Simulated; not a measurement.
# How long does CCSD(T) take for C2H2NSi?

C2H2NSi has 6 atoms, and is taken here with a charge of −1 and with spin multiplicity 1. A run at the CCSD(T)/def2-TZVPPD level (193 basis functions) finished in 55 s, on 2 threads of an AMD EPYC 7R43 (Zen 3).

Neighbour distances: Si–N 1.57 Å, Si–C 1.90 Å, C–C 1.33 Å, C–H 1.09 to 1.10 Å. Single points, computed with an electronic-structure code. Settings: def2-TZVPPD (193 functions). Each one ran with 2 threads of an AMD EPYC 7R43 (Zen 3).

| Method | Energy (hartree) | Correlation energy (hartree) | HOMO–LUMO gap (eV) | Wall time | Notes |
| --- | --- | --- | --- | --- | --- |
| PBE-D4 | −421.29402 | – | – | 2.3 s |  |
| r²SCAN-D4 | −421.48717 | – | – | 4.6 s |  |
| B3LYP-D4 | −421.61889 | – | – | 3.4 s |  |
| PBE0-D4 | −421.30074 | – | 3.44 | 3.1 s |  |
| ωB97M-V | −421.51286 | – | – | 9.5 s |  |
| CCSD(T) | −420.86612 | −0.71796 | – | 55 s | 8 frozen orbitals |

With matching settings and hardware, r²SCAN-D4 took about 2.0 times as long as PBE-D4, ωB97M-V about 4.2 times and CCSD(T) about 24 times.

The CCSD(T) run was launched with `dft run in.yaml --threads 2 --pin off --events-out ev --progress --plain --max-ram 4352MiB`.

Times are wall-clock times, each measured once on a host shared with other jobs, which makes it rough. The times of the program are those of a development build of December 2026. Unless noted, its times include a search for a lower state from other starts. The results hold for the settings shown, and need not be converged.
